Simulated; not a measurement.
# Timings for C2H4OSi: PBE, CCSD(T) and more

C2H4OSi has 8 atoms, and is taken here as neutral and with spin multiplicity 1. A run at the CCSD(T)/def2-TZVPP level (191 basis functions) finished in 30 s, on 2 threads of an Intel Xeon Platinum 8488C (Sapphire Rapids). Every run below took under a minute.

Neighbour distances include: Si–O 2.10 Å, Si–C 1.87 Å, C–C 1.21 Å, Si–H 1.53 Å. Single points, computed with an electronic-structure code. Settings: def2-TZVPP (191 functions). Each run used 2 threads of an Intel Xeon Platinum 8488C (Sapphire Rapids).
- PBE-D4: 1.3 s; energy −442.97381 hartree
- r²SCAN-D4: 2.5 s; energy −443.18609 hartree
- B3LYP-D4: 2.0 s; energy −443.33737 hartree
- PBE0-D4: 1.9 s; energy −443.00186 hartree, HOMO–LUMO gap 4.63 eV
- ωB97M-V: 4.9 s; energy −443.22765 hartree
- CCSD(T) (8 frozen orbitals): 30 s; energy −442.55710 hartree, correlation energy −0.72864 hartree

On like hardware and at like settings, r²SCAN-D4 took about 1.9 times as long as PBE-D4, ωB97M-V about 3.7 times and CCSD(T) about 23 times.

The CCSD(T) run was launched with `dft run in.yaml --threads 2 --pin off --events-out ev --progress --plain --max-ram 4352MiB`.

Each time is the wall time of a single run on a host shared with other jobs, which makes it rough. The times of the program are those of a development build of December 2026. Unless noted, its times include a search for a lower state from other starts. The results hold for the settings shown, and need not be converged.
